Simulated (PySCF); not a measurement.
# The cost of calculations on C6H12Si

C6H12Si (SMILES C[Si]1(C)CC=CC1) has 19 atoms, and is taken here as neutral and with spin multiplicity 1. An NMR calculation at the PBE0/pcSseg-1 level (186 basis functions) needed 34 s in PySCF, on 1 thread of an Intel Xeon at 2.8 GHz.

Neighbour distances: Si–C 1.91 to 1.92 Å, C–C 1.32 to 1.50 Å, C–H 1.08 to 1.09 Å. NMR calculations, run with PySCF 2.14.0 (with in-house routines). Settings: density fitting. Each run used 1 thread of an Intel Xeon at 2.8 GHz.

| Method | Basis | Mean C shielding (ppm) | Mean H shielding (ppm) | HOMO–LUMO gap (eV) | Wall time | Notes |
| --- | --- | --- | --- | --- | --- | --- |
| revPBE | 6-31++G** (202 functions) | 146.0 | 30.23 | 5.00 | 49 s |  |
| PBE0 | pcSseg-1 (186 functions) | 133.9 | 30.14 | 7.80 | 34 s | also fields on a grid |

No cost ratio is given, since the runs differ in settings.

Times are wall-clock times, each measured once on a host shared with other jobs, which makes it rough. Results belong to these settings; their convergence is not shown here.
